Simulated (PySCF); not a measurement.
# C12H8S2: results and run times by method

C12H8S2 (SMILES C=CC#Cc1ccc(-c2cccs2)s1) has 22 atoms, and is taken here as neutral and with spin multiplicity 1. An NMR calculation at the B3LYP/pcSseg-1 level (292 basis functions) finished in 2.8 min in PySCF, on 1 thread of an Intel Xeon Platinum 8375C (Ice Lake).

Neighbour distances: C–S 1.72 to 1.75 Å, C–C 1.21 to 1.43 Å, C–H 1.07 to 1.08 Å. NMR calculations, run with PySCF 2.14.0 (with in-house routines). Settings: pcSseg-1 (292 functions); density fitting. Each one ran with 1 thread of an Intel Xeon Platinum 8375C (Ice Lake).

| Method | Mean C shielding (ppm) | Mean H shielding (ppm) | HOMO–LUMO gap (eV) | Wall time | Notes |
| --- | --- | --- | --- | --- | --- |
| PBE | 55.3 | 24.97 | 2.26 | 4.9 min |  |
| B3LYP | 52.3 | 25.19 | 3.40 | 2.8 min |  |
| PBE0 | 57.8 | 24.94 | 3.72 | 3.7 min | also fields on a grid |

No ratio to PBE is drawn for B3LYP or PBE0, because of different settings or possibly different loads on the hosts. A busy host probably lengthened the runs of PBE, B3LYP and PBE0.

Each time is the wall time of a single run on a shared host, where other jobs can slow it. The results hold for the settings shown, and need not be converged.
